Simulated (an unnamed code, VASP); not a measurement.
The cost of calculations on Li8SO3

The system is a periodic cell of composition Li8SO3. A run at the HSE06 level (96 atoms, 1×1×1 k mesh) needed 2.7 min in the unnamed code, on 7 threads of an Arm Neoverse V2.

Cell: 96 atoms, space group P1, edges of 9.820 Å, angles of 90°, 9.86 Å³ per atom. Single points with forces, populations and analysis of states, computed with the unnamed code. Settings: a 1×1×1 k mesh; no spin polarisation. Hardware for each run: 7 threads of an Arm Neoverse V2.

Method  Basis        Gap (eV)  Largest force (eV/Å)  Wall time
r²SCAN  PAW, 500 eV  4.22      0.046                 22 s
HSE06   PAW, 420 eV  4.84      0.066                 2.7 min

No ratio is drawn from the two times, since the runs differ in settings.

The cell is the same as above. Single point with forces and stress, computed with VASP 6.6.1. Settings: plane waves to 650 eV with PAW (Li_sv, O, S); a 1×1×1 k mesh; no spin polarisation; HSE06 (PRECFOCK = Fast). Result: gap 4.85 eV, pressure −0.6 GPa, largest force 0.049 eV/Å.

The HSE06 (unnamed code) run was launched with:
    dft run in.yaml --threads 7 --pin off --max-ram 13300MiB --runs-dir r --events-out ev --progress --plain

Times are wall-clock times, each measured once on a shared host, where other jobs can slow it. The unnamed code was a development build of December 2026, and later builds may differ in speed. Gaps are read on the k mesh, which can miss the band edges. Results belong to these settings; their convergence is not shown here.
